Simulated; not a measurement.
# What PBE and CCSD(T) cost for CH7FSi

CH7FSi (SMILES C[SiH3].F) has 10 atoms, and is taken here as neutral and with spin multiplicity 1. A run at the CCSD(T)/def2-TZVPPD level (244 basis functions) finished in 63 s, on 4 threads of an Arm Neoverse V1. Every run below took under five minutes.

Neighbour distances: Si–C 1.86 Å, Si–H 1.48 to 1.50 Å, F–H 0.93 Å, C–H 1.09 Å. No bond of normal length joins HF and CH6Si, which come within 1.70 Å. Single points, computed with an electronic-structure code. Hardware for each run: 4 threads of an Arm Neoverse V1.

| Method | Basis | Energy (hartree) | Correlation energy (hartree) | Wall time | Notes |
| --- | --- | --- | --- | --- | --- |
| PBE-D4 | def2-TZVPPD (244 functions) | −431.41456 | – | 2.4 s |  |
| revPBE-D4 | def2-TZVPPD (244 functions) | −431.63362 | – | 1.6 s |  |
| B97M-V | def2-TZVPPD (244 functions) | −431.61443 | – | 7.0 s |  |
| r²SCAN-D4 | def2-TZVPPD (244 functions) | −431.62795 | – | 2.8 s |  |
| HF | STO-3G (26 functions) | −425.07189 | – | 0.10 s |  |
| B3LYP-D4 | def2-TZVPPD (244 functions) | −431.76775 | – | 2.1 s |  |
| HSE06-D4 | def2-TZVPPD (244 functions) | −431.44140 | – | 2.0 s |  |
| ωB97M-V | def2-TZVPPD (244 functions) | −431.63488 | – | 6.5 s |  |
| B2PLYP | def2-TZVPPD (244 functions) | −431.50843 | – | 4.9 s | 7 frozen orbitals |
| MP2 | def2-QZVPPD (436 functions) | −431.04300 | −0.64046 | 14 s | 7 frozen orbitals |
| CCSD(T) | def2-TZVPPD (244 functions) | −431.04351 | −0.65607 | 63 s | 7 frozen orbitals |

At the same numerical settings on the same kind of machine, ωB97M-V/def2-TZVPPD took about 2.7 times as long as PBE-D4/def2-TZVPPD, B2PLYP/def2-TZVPPD about 2.0 times and CCSD(T)/def2-TZVPPD about 26 times. No ratio to PBE-D4/def2-TZVPPD is drawn for MP2/def2-QZVPPD, since the runs differ in settings.

The CCSD(T)/def2-TZVPPD run was launched with `dft run in.yaml --threads 4 --pin off --events-out ev --progress --plain --max-ram 9574MiB`.

Times are wall-clock times, each measured once on a host shared with other jobs, which makes it rough. The program was a development build of December 2026, and later builds may differ in speed. Unless noted, its times include a search for a lower state from other starts. Results belong to these settings; their convergence is not shown here.
